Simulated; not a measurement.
# How long does CCSDT(Q) take for CuNH?

CuNH has 3 atoms, and is taken here with a charge of +1 and with spin multiplicity 3, which need not be its ground state. A run at the CCSDT(Q)/def2-SVP level (50 basis functions) needed 1.9 min, on 1 thread of an Arm Neoverse V1. Every run below took under five minutes.

Neighbour distances: Cu–N 1.81 Å, N–H 1.03 Å. Single points, run with an electronic-structure code.

| Method | Basis | Energy (hartree) | Correlation energy (hartree) | Wall time | Hardware | Notes |
| --- | --- | --- | --- | --- | --- | --- |
| PBE | def2-SVP (50 functions) | −1694.87354 | – | 7.0 s | 1 thread, Arm Neoverse V1 | unrestricted |
| revPBE | def2-SVP (50 functions) | −1695.07528 | – | 7.5 s | 1 thread, Arm Neoverse V1 | unrestricted |
| r²SCAN | def2-SVP (50 functions) | −1695.14802 | – | 6.0 s | 1 thread, Arm Neoverse V1 | unrestricted; also forces |
| HF | def2-SVP (50 functions) | −1693.37781 | – | 2.2 s | 1 thread, Arm Neoverse V1 | unrestricted |
| B3LYP | def2-SVP (50 functions) | −1695.23372 | – | 2.4 s | 1 thread, Arm Neoverse V1 | unrestricted |
| r²SCAN0 | def2-SVP (50 functions) | −1695.09474 | – | 5.5 s | 1 thread, Arm Neoverse V1 | unrestricted |
| ωB97M-V | def2-SVP (50 functions) | −1695.07814 | – | 14 s | 1 thread, Arm Neoverse V1 | unrestricted; also forces |
| B2PLYP | def2-SVP (50 functions) | −1694.80220 | – | 3.2 s | 1 thread, Arm Neoverse V1 | 10 frozen orbitals; unrestricted |
| MP2 | def2-mTZVP (55 functions) | −1694.07121 | −0.40506 | 6.5 s | 1 thread, Arm Neoverse V1 | 10 frozen orbitals; unrestricted |
| RPA@PBE | def2-SVP (50 functions) | −1693.90854 | −0.59557 | 8.5 s | 1 thread, Arm Neoverse V1 | 10 frozen orbitals; unrestricted |
| SC-NEVPT2(6,5) | def2-SVP (50 functions) | −1693.77125 | – | 7.0 s | 1 thread, Arm Neoverse V1 | frozen core; restricted open-shell; also forces |
| CCSD(T) | def2-SVP (50 functions) | −1693.77401 | −0.39620 | 28 s | 1 thread, Arm Neoverse V1 | 10 frozen orbitals; unrestricted; also forces |
| CCSD(T) | def2-TZVPP (109 functions) | −1694.26785 | −0.59476 | 19 s | 1 × NVIDIA H100 + 2 threads, AMD EPYC 7R13 (Zen 3) | 10 frozen orbitals; unrestricted |
| CCSDT(Q) | def2-SVP (50 functions) | −1693.77301 | −0.39519 | 1.9 min | 1 thread, Arm Neoverse V1 | 10 frozen orbitals; unrestricted |

No ratio to PBE/def2-SVP is drawn for the higher levels, because of different hardware or settings or searches for a lower state. CCSDT(Q)/def2-SVP lies 1.00 millihartree above CCSD(T)/def2-SVP.

The CCSDT(Q)/def2-SVP run was launched with `dft run in.yaml --threads 1 --pin off --events-out ev --progress --plain --max-ram 2393MiB`.

Times are wall-clock times, each measured once on a shared host, where other jobs can slow it. Other jobs may have used the GPU too. The times of the program are those of a development build of December 2026. Unless noted, its times include a search for a lower state from other starts. The results hold for the settings shown, and need not be converged.
